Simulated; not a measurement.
# CBeO2Te: results and run times by method

CBeO2Te has 5 atoms, and is taken here as neutral and with spin multiplicity 1. A run at the r²SCAN-D4/def2-SVP level (77 basis functions) took 1.5 s, on 2 threads of an Arm Neoverse V1. Every run below took under ten seconds.

Neighbour distances: C–Te 1.91 Å, Be–Te 2.30 Å, C–O 1.15 Å, Be–O 1.30 Å. Single points, computed with an electronic-structure code. Hardware for each run: 2 threads of an Arm Neoverse V1.
- r²SCAN-D4 (def2-SVP, 77 functions; no search from other starts; core potential): 1.5 s; energy −471.12183 hartree
- HF (STO-3G, 47 functions): 0.64 s; energy −6746.63062 hartree

No ratio is drawn from the two times, since the runs differ in settings.

The r²SCAN-D4/def2-SVP run was launched with `dft run input.yaml --threads 2 --pin off --max-ram 4350MiB --events-out events.jsonl --progress --plain --runs-dir runs`.

Times are wall-clock times, each measured once on a shared host, where other jobs can slow it. The program was a development build of December 2026, and later builds may differ in speed. Unless noted, its times include a search for a lower state from other starts. The results hold for the settings shown, and need not be converged.
